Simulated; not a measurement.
# Timings for C4HF3O: r²SCAN, CCSD(T) and more

C4HF3O (SMILES Fc1coc(F)c1F) has 9 atoms, and is taken here as neutral and with spin multiplicity 1. A run at the CCSD(T)/def2-SVP level (117 basis functions) finished in 23 s, on 2 threads of an Intel Xeon at 2.7 GHz. Every run below took under a minute.

Neighbour distances: C–F 1.31 to 1.33 Å, C–O 1.34 to 1.37 Å, C–C 1.36 to 1.44 Å, C–H 1.08 Å. Single points, computed with an electronic-structure code. Each run used 2 threads of an Intel Xeon at 2.7 GHz.
- MP2 (def2-TZVPP, 262 functions; 8 frozen orbitals): 9.3 s; energy −526.94622 hartree, correlation energy −1.57772 hartree
- CCSD(T) (def2-SVP, 117 functions; 8 frozen orbitals): 23 s; energy −526.01979 hartree, correlation energy −1.29128 hartree

No cost ratio is given, since the runs differ in settings.

Another geometry was used too. Neighbour distances: C–F 1.32 to 1.33 Å, C–O 1.33 to 1.35 Å, C–C 1.36 to 1.42 Å, C–H 1.07 Å. Single point, run with an electronic-structure code. Settings: def2-SVP (117 functions); no search from other starts. r²SCAN-D4 took 1.7 s on 2 threads of an Intel Xeon at 2.7 GHz. Result: energy −527.05772 hartree.

The CCSD(T)/def2-SVP run was launched with `dft run input.yaml --threads 2 --pin off --max-ram 4350MiB --events-out events.jsonl --progress --plain --runs-dir runs`.

Times are wall-clock times, each measured once on a shared host, where other jobs can slow it. The program was a development build of December 2026, and later builds may differ in speed. Unless noted, its times include a search for a lower state from other starts. The results hold for the settings shown, and need not be converged.
